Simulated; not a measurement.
# What PBE and CCSDT(Q) cost for AlBSi

AlBSi has 3 atoms, and is taken here as neutral and with spin multiplicity 1. A run at the CCSDT(Q)/cc-pVDZ level (50 basis functions) finished in 1.7 min, on 1 thread of an AMD EPYC 9R45 (Zen 5). Every run below took under five minutes.

Neighbour distances: Al–Si 2.37 Å, Al–B 2.04 Å. Single points, run with an electronic-structure code.

| Method | Basis | Energy (hartree) | Correlation energy (hartree) | Dipole (D) | Wall time | Hardware | Notes |
| --- | --- | --- | --- | --- | --- | --- | --- |
| BLYP | cc-pVDZ (50 functions) | −556.52814 | – | – | 12 s | 1 thread, AMD EPYC 9R45 (Zen 5) | unrestricted |
| PBE | cc-pVDZ (50 functions) | −556.20953 | – | – | 11 s | 1 thread, AMD EPYC 9R45 (Zen 5) | unrestricted |
| r²SCAN | cc-pVDZ (50 functions) | −556.46123 | – | 0.80 | 28 s | 1 thread, AMD EPYC 9R45 (Zen 5) | unrestricted; also forces |
| HF | cc-pVDZ (50 functions) | −555.34058 | – | – | 4.1 s | 1 thread, AMD EPYC 9R45 (Zen 5) | unrestricted |
| B3LYP | cc-pVDZ (50 functions) | −556.56598 | – | – | 10 s | 1 thread, AMD EPYC 9R45 (Zen 5) | unrestricted |
| PBE0 | cc-pVDZ (50 functions) | −556.25794 | – | 0.93 | 11 s | 1 thread, AMD EPYC 9R45 (Zen 5) | unrestricted; also forces |
| ωB97M-V | cc-pVDZ (50 functions) | −556.47241 | – | 1.14 | 34 s | 1 thread, AMD EPYC 9R45 (Zen 5) | unrestricted; also forces |
| B2PLYP | cc-pVDZ (50 functions) | −556.24853 | – | – | 13 s | 1 thread, AMD EPYC 9R45 (Zen 5) | 11 frozen orbitals; unrestricted |
| RPA@PBE | cc-pVDZ (50 functions) | −555.64994 | −0.36024 | – | 13 s | 1 thread, AMD EPYC 9R45 (Zen 5) | 11 frozen orbitals; unrestricted |
| MRCISD+Q(8,8) | cc-pVDZ (50 functions) | −555.53275 | – | – | 25 s | 1 thread, AMD EPYC 9R45 (Zen 5) | frozen core |
| CCSD(T) | cc-pVDZ (50 functions) | −555.53521 | −0.19462 | – | 31 s | 1 thread, AMD EPYC 9R45 (Zen 5) | 11 frozen orbitals; unrestricted; also forces |
| CCSD(T) | cc-pVTZ (98 functions) | −555.58914 | −0.22945 | – | 33 s | 1 × NVIDIA H100 + 2 threads, AMD EPYC 7R13 (Zen 3) | 11 frozen orbitals; unrestricted; also forces |
| CCSDT | cc-pVDZ (50 functions) | −555.54048 | −0.19989 | – | 64 s | 1 thread, AMD EPYC 9R45 (Zen 5) | 11 frozen orbitals; unrestricted |
| CCSDT(Q) | cc-pVDZ (50 functions) | −555.54279 | −0.20221 | – | 1.7 min | 1 thread, AMD EPYC 9R45 (Zen 5) | 11 frozen orbitals; unrestricted |

No ratio to PBE/cc-pVDZ is drawn for the higher levels, because of different hardware or settings or searches for a lower state. ⟨S²⟩ of the unrestricted determinant reaches 2.02, against 0.00 for a pure spin state. CCSDT(Q)/cc-pVDZ lies 7.58 millihartree below CCSD(T)/cc-pVDZ. The T1 diagnostic reaches 0.077, so coupled cluster is less dependable here than usual.

The CCSDT(Q)/cc-pVDZ run was launched with `dft run in.yaml --threads 1 --pin off --events-out ev --progress --plain --max-ram 2393MiB`.

Times are wall-clock times, each measured once on a shared host, where other jobs can slow it. Other jobs may have used the GPU too. The times of the program are those of a development build of December 2026. Unless noted, its times include a search for a lower state from other starts. The results hold for the settings shown, and need not be converged.
